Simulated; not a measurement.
# How long does PBE0 take for Zr4H14O15?

Zr4H14O15 has 33 atoms, and is taken here with a charge of +1 and with spin multiplicity 2. A run at the PBE0-D4/def2-TZVP level (709 basis functions) needed 29 s, on one NVIDIA H100 GPU and 2 threads of an AMD EPYC 7R13 (Zen 3).

Neighbour distances: Zr–Zr 3.41 to 4.15 Å, Zr–O 1.93 to 2.74 Å, O–H 0.97 to 0.99 Å. Single points, run with an electronic-structure code. Settings: def2-TZVP (709 functions); unrestricted; no search from other starts; density fitting; core potential. Each one ran with one NVIDIA H100 GPU and 2 threads of an AMD EPYC 7R13 (Zen 3).

| Method | Energy (hartree) | Wall time | Notes |
| --- | --- | --- | --- |
| LDA | −1317.92202 | 11 s | started from an earlier run |
| PBE-D4 | −1325.29386 | 12 s | started from an earlier run |
| PBE0-D4 | −1325.10452 | 29 s |  |

No ratio to PBE-D4 is drawn for PBE0-D4, since the runs differ in settings.

The PBE0-D4 run was launched with `dft run in.yaml --threads 2 --pin off --events-out ev --progress --plain --max-ram 32768MiB --backend cuda --devices 0, --max-vram 18GiB`.

Times are wall-clock times, each measured once on a host shared with other jobs, which makes it rough. Other jobs may have used the GPU too. The program was a development build of December 2026, and later builds may differ in speed. The results hold for the settings shown, and need not be converged.
